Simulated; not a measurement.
# How long does B3LYP take for CH6BBr?

CH6BBr has 9 atoms, and is taken here as neutral and with spin multiplicity 1. A geometry optimisation at the B3LYP/def2-SVP level (90 basis functions) took 27 s, on 2 threads of an AMD EPYC 7R13 (Zen 3). Every run below took under a minute.

Neighbour distances at the start: B–C 1.59 Å, Br–H 1.47 Å, C–H 1.10 to 1.11 Å, B–H 1.21 Å. No bond of normal length joins CH5B and HBr, which come within 2.29 Å. Geometry optimisation, run with an electronic-structure code. Settings: def2-SVP (90 functions); unrestricted. B3LYP took 27 s on 2 threads of an AMD EPYC 7R13 (Zen 3). Result: energy −2640.37236 hartree, dipole 1.67 D.

Neighbour distances at the start: B–C 1.58 Å, Br–H 1.51 Å, C–H 1.09 to 1.10 Å, B–H 1.20 Å. No bond of normal length joins CH5B and HBr, which come within 2.19 Å. Geometry optimisation, computed with an electronic-structure code. Settings: def2-mTZVP (92 functions). r²SCAN took 12 s on 2 threads of an AMD EPYC 9R45 (Zen 5). Result: energy −2640.63858 hartree, dipole 1.71 D.

The B3LYP/def2-SVP run was launched with `dft run input.yaml --threads 2 --pin off --max-ram 3072MiB --backend cpu --events-out ev --progress --plain --runs-dir out`.

Times are wall-clock times, each measured once on a host shared with other jobs, which makes it rough. The program was a development build of December 2026, and later builds may differ in speed. Unless noted, its times include a search for a lower state from other starts. The results hold for the settings shown, and need not be converged.
